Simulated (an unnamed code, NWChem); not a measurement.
# What BLYP and CCSD(T) cost for C2H3BFNO

C2H3BFNO (SMILES FCN=C1BO1) has 9 atoms, and is taken here as neutral and with spin multiplicity 1. A run at the CCSD(T)/def2-TZVPP level (228 basis functions) needed 37 s in the unnamed code, on 4 threads of an AMD EPYC 9R45 (Zen 5).

Neighbour distances include: C–F 1.38 Å, C–O 1.46 Å, C–N 1.23 to 1.41 Å, B–O 1.35 Å. Single points, computed with the unnamed code. Each run used 4 threads of an AMD EPYC 9R45 (Zen 5).

| Method | Basis | Energy (hartree) | Correlation energy (hartree) | HOMO–LUMO gap (eV) | Dipole (D) | Wall time | Notes |
| --- | --- | --- | --- | --- | --- | --- | --- |
| BLYP-D4 | def2-TZVPP (228 functions) | −332.72773 | – | 3.79 | – | 0.70 s |  |
| revPBE-D4 | def2-TZVPP (228 functions) | −332.70353 | – | 3.80 | – | 0.70 s |  |
| B97M-V | def2-TZVPP (228 functions) | −332.72480 | – | 4.42 | – | 2.8 s |  |
| r²SCAN-D4 | def2-TZVPP (228 functions) | −332.61284 | – | 4.27 | 1.23 | 1.5 s | also forces |
| HSE06-D4 | def2-TZVPP (228 functions) | −332.40148 | – | 5.37 | – | 1.0 s |  |
| PBE0-D4 | def2-TZVPP (228 functions) | −332.41755 | – | 6.16 | – | 1.2 s |  |
| r²SCANh-D4 | def2-TZVPP (228 functions) | −332.59228 | – | 5.16 | – | 1.3 s |  |
| PBE-QIDH | def2-TZVPP (228 functions) | −332.35888 | – | – | – | 1.9 s | 6 frozen orbitals |
| MP2 | def2-QZVPP (432 functions) | −332.19016 | −1.17274 | – | – | 7.0 s | 6 frozen orbitals |
| RPA@PBE | def2-TZVPP (228 functions) | −332.62330 | −1.69117 | – | – | 1.6 s | 6 frozen orbitals |
| CCSD(T) | def2-TZVPP (228 functions) | −332.15557 | −1.15274 | – | – | 37 s | 6 frozen orbitals |

On like hardware and at like settings, PBE-QIDH/def2-TZVPP took about 0.67 times as long as B97M-V/def2-TZVPP, RPA@PBE/def2-TZVPP about 0.60 times and CCSD(T)/def2-TZVPP about 13 times. A ratio under one can come from fewer iterations or a quieter host. No ratio to B97M-V/def2-TZVPP is drawn for MP2/def2-QZVPP, since the runs differ in settings.

Neighbour distances include: C–F 1.38 Å, C–O 1.46 Å, C–N 1.23 to 1.41 Å, B–O 1.35 Å. Single points, run with NWChem 7.2.2 or 7.3.0.

| Method | Basis | Energy (hartree) | HOMO–LUMO gap (eV) | Dipole (D) | Hardware | Notes |
| --- | --- | --- | --- | --- | --- | --- |
| SVWN5 | 3-21G (60 functions) | −328.22550 | 3.54 | 0.81 | 1 thread, Intel Xeon Platinum 8375C (Ice Lake) | also forces |
| B3LYP | 6-311+G** (150 functions) | −332.74291 | – | 1.47 | 56 threads, Arm Neoverse N1 |  |
| B2PLYP | 6-31G (60 functions) | −332.11649 | – | – | 1 thread, Intel Xeon Platinum 8375C (Ice Lake) | 6 frozen orbitals |

No ratio to SVWN5/3-21G is drawn for B3LYP/6-311+G** or B2PLYP/6-31G, since the runs differ in hardware or settings.

The CCSD(T)/def2-TZVPP run was launched with `dft run in.yaml --threads 4 --pin off --events-out ev --progress --plain --max-ram 10444MiB`.

Times are wall-clock times, each measured once, in some cases on a host shared with other jobs. The times of the unnamed code are those of a development build of December 2026. Unless noted, its times include a search for a lower state from other starts. The results hold for the settings shown, and need not be converged.
